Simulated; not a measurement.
# NiBr2 at 3 levels of theory: results, times and hardware

NiBr2 has 3 atoms, and is taken here with a charge of −1 and with spin multiplicity 4, which need not be its ground state. A run at the PBE0-D4/def2-TZVPD level (162 basis functions) finished in 85 s, on 4 threads of an AMD EPYC 7B13 (Zen 3). Every run below took under five minutes.

Neighbour distances: Ni–Br 2.21 Å. Single points, run with an electronic-structure code. Settings: def2-TZVPD (162 functions); unrestricted; no search from other starts. Hardware for each run: 4 threads of an AMD EPYC 7B13 (Zen 3).

| Method | Energy (hartree) | Wall time | Notes |
| --- | --- | --- | --- |
| PBE-D4 | −6655.73209 | 12 s | started from an earlier run |
| r²SCAN-D4 | −6656.69573 | 29 s | started from an earlier run |
| PBE0-D4 | −6655.89829 | 85 s |  |

No ratio to PBE-D4 is drawn for r²SCAN-D4 or PBE0-D4, because of different settings or a start from an earlier run. The highest filled level lies above zero in at least one run, where the extra charge is then held only by the finite basis.

The PBE0-D4 run was launched with `dft run in.yaml --threads 4 --pin off --events-out ev --progress --plain --max-ram 3916MiB`.

Each time is the wall time of a single run on a shared host, where other jobs can slow it. The program was a development build of December 2026, and later builds may differ in speed. Results belong to these settings; their convergence is not shown here.
